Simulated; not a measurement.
# What r²SCAN and CCSD(T) cost for C5H9N2O

C5H9N2O (SMILES Cc1[nH]c(CO)c[nH+]1) has 17 atoms, and is taken here with a charge of +1 and with spin multiplicity 1. A run at the CCSD(T)/def2-SVP level (157 basis functions) took 47 s, on 4 threads of an Arm Neoverse V2. Every run below took under a minute.

Neighbour distances include: C–O 1.41 Å, C–N 1.34 to 1.39 Å, C–C 1.37 to 1.50 Å, O–H 0.97 Å. Single points, run with an electronic-structure code. Each one ran with 4 threads of an Arm Neoverse V2.

| Method | Basis | Energy (hartree) | Correlation energy (hartree) | Wall time | Notes |
| --- | --- | --- | --- | --- | --- |
| MP2 | def2-TZVPP (374 functions) | −379.74076 | −1.44660 | 9.3 s | 8 frozen orbitals |
| CCSD(T) | def2-SVP (157 functions) | −379.14348 | −1.27606 | 47 s | 8 frozen orbitals |

No cost ratio is given, since the runs differ in settings.

Another geometry was used too. Neighbour distances include: C–O 1.41 Å, C–N 1.33 to 1.37 Å, C–C 1.36 to 1.49 Å, O–H 0.96 Å. Single point, run with an electronic-structure code. Settings: def2-SVP (157 functions); no search from other starts. r²SCAN-D4 took 1.9 s on 4 threads of an Arm Neoverse V2. Result: energy −379.97274 hartree.

The CCSD(T)/def2-SVP run was launched with `dft run input.yaml --threads 4 --pin off --max-ram 7830MiB --events-out events.jsonl --progress --plain --runs-dir runs`.

Times are wall-clock times, each measured once on a host shared with other jobs, which makes it rough. The times of the program are those of a development build of December 2026. Unless noted, its times include a search for a lower state from other starts. The results hold for the settings shown, and need not be converged.
